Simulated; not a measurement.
# How long does r²SCAN take for Ba2ZnSe3?

The system is a crystal of composition Ba2ZnSe3. A relaxation of cell and atoms at the r²SCAN+rVV10 level (6 atoms, 8×8×8 k mesh) needed 6.1 min, on 2 threads of an AMD EPYC 7R13 (Zen 3). Every run below took under ten minutes.

Starting cell: 6 atoms, space group Immm, edges of 8.774 Å, angles of 146.3°, 44.9° and 151.2°, 30.02 Å³ per atom. Relaxation of cell and atoms, run with an electronic-structure code. Further output: fields on a grid. Settings: plane waves to 500 eV with PAW; an 8×8×8 k mesh; no spin polarisation. r²SCAN+rVV10 took 6.1 min on 2 threads of an AMD EPYC 7R13 (Zen 3). Result: relaxed volume 30.76 Å³/atom, gap 0.92 eV.

Starting cell: 6 atoms, space group Imm2, edges of 7.581 Å, angles of 146.1°, 60.4° and 131.6°, 30.00 Å³ per atom. Relaxation of cell and atoms, run with an electronic-structure code. Settings: plane waves to 420 eV with PAW; a 6×6×6 k mesh; no spin polarisation. PBEsol took 6.4 min on 2 threads of an AMD EPYC 7R13 (Zen 3). Result: relaxed volume 30.02 Å³/atom, gap 0.57 eV.

The r²SCAN+rVV10 run was launched with `dft run input.yaml --threads 2 --pin off --max-ram 29491MiB --backend cpu --events-out ev --progress --plain --runs-dir out`.

Each time is the wall time of a single run on a host shared with other jobs, which makes it rough. The program was a development build of December 2026, and later builds may differ in speed. Gaps are read on the k mesh, which can miss the band edges. Results belong to these settings; their convergence is not shown here.
